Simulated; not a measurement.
# GeN2H5Br: results and run times by method

GeN2H5Br has 9 atoms, and is taken here with a charge of +1 and with spin multiplicity 2. A run at the B3LYP5/def2-SVPD level (159 basis functions) took 29 s, on 4 threads of an Arm Neoverse V1.

Neighbour distances: Ge–Br 2.33 Å, Ge–N 1.81 to 1.82 Å, Ge–H 1.54 Å, N–H 1.01 Å. Single points, computed with an electronic-structure code. Settings: restricted open-shell. Each one ran with 4 threads of an Arm Neoverse V1.

| Method | Basis | Energy (hartree) | Wall time | Notes |
| --- | --- | --- | --- | --- |
| B3LYP5 | def2-SVPD (159 functions) | −4762.49188 | 29 s | also forces |
| ωB97 | def2-mTZVP (125 functions) | −4763.68410 | 59 s |  |

No cost ratio is given, since the runs differ in settings.

The B3LYP5/def2-SVPD run was launched with `dft run in.yaml --threads 4 --pin off --events-out ev --progress --plain --max-ram 10444MiB`.

Times are wall-clock times, each measured once on a host shared with other jobs, which makes it rough. The times of the program are those of a development build of December 2026. Unless noted, its times include a search for a lower state from other starts. The results hold for the settings shown, and need not be converged.
